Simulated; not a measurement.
# How long does revPBE0 take for C2H8N2Zn?

C2H8N2Zn has 13 atoms, and is taken here with a charge of −1 and with spin multiplicity 2. A run at the revPBE0-D3(BJ)/def2-mTZVP level (133 basis functions) took 5.5 s, on 4 threads of an Arm Neoverse V1. Every run below took under ten seconds.

Neighbour distances: Zn–N 1.80 to 1.81 Å, C–N 1.44 Å, N–H 1.01 Å, C–H 1.09 to 1.10 Å. Single points with forces, run with an electronic-structure code. Hardware for each run: 4 threads of an Arm Neoverse V1.
- BHLYP (6-31G, 79 functions; restricted open-shell): 4.6 s; energy −1969.31766 hartree
- revPBE0-D3(BJ) (def2-mTZVP, 133 functions; unrestricted): 5.5 s; energy −1969.71180 hartree

No ratio is drawn from the two times, since the runs differ in settings.

The revPBE0-D3(BJ)/def2-mTZVP run was launched with `dft run in.yaml --threads 4 --pin off --events-out ev --progress --plain --max-ram 11315MiB`.

Times are wall-clock times, each measured once on a shared host, where other jobs can slow it. The times of the program are those of a development build of December 2026. Unless noted, its times include a search for a lower state from other starts. Results belong to these settings; their convergence is not shown here.
